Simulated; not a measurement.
The cost of calculations on Li2AuSi

The system is a crystal of composition Li2AuSi. A relaxation of cell and atoms at the r²SCAN level (4 atoms, 14×14×14 k mesh) needed 74 s, on 1 thread of an Arm Neoverse V2. Every run below took under five minutes.

Starting cell: 4 atoms, space group F-43m, edges of 4.266 Å, angles of 60°, 13.73 Å³ per atom. Relaxations of cell and atoms, computed with an electronic-structure code. Settings: a 14×14×14 k mesh; no spin polarisation.

Method  Basis        Relaxed volume (Å³/atom)  Gap (eV)  Wall time  Hardware
PBE     PAW, 420 eV  14.08                     none      38 s       1 thread, Intel Xeon Platinum 8488C (Sapphire Rapids)
r²SCAN  PAW, 500 eV  13.79                     none      74 s       1 thread, Arm Neoverse V2

No ratio is drawn from the two times, since the runs differ in hardware and settings.

The r²SCAN run was launched with:
    dft run input.yaml --threads 1 --pin off --max-ram 2560MiB --backend cpu --events-out ev --progress --plain --runs-dir out

Times are wall-clock times, each measured once on a shared host, where other jobs can slow it. The times of the program are those of a development build of December 2026. The results hold for the settings shown, and need not be converged.
